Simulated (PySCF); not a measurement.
# C3H2FNOS: results and run times by method

C3H2FNOS (SMILES Oc1cnc(F)s1) has 9 atoms, and is taken here as neutral and with spin multiplicity 1. An NMR calculation at the HSE06/pcSseg-1 level (136 basis functions) finished in 14 s in PySCF, on 1 thread of an Arm Neoverse V1. Every run below took under a minute.

Neighbour distances include: C–S 1.73 to 1.74 Å, C–F 1.31 Å, C–O 1.35 Å, C–N 1.28 to 1.38 Å. NMR calculations, run with PySCF 2.14.0 (with in-house routines). Settings: density fitting. Each run used 1 thread of an Arm Neoverse V1.

| Method | Basis | Mean C shielding (ppm) | Mean H shielding (ppm) | HOMO–LUMO gap (eV) | Wall time | Notes |
| --- | --- | --- | --- | --- | --- | --- |
| HSE06 | pcSseg-1 (136 functions) | 36.9 | 25.47 | 5.44 | 14 s | continuum solvent, acetonitrile |
| PBE0 | 6-31G* (106 functions) | 60.0 | 27.42 | 6.32 | 7.3 s |  |

No ratio is drawn from the two times, since the runs differ in settings.

Each time is the wall time of a single run on a shared host, where other jobs can slow it. Results belong to these settings; their convergence is not shown here.
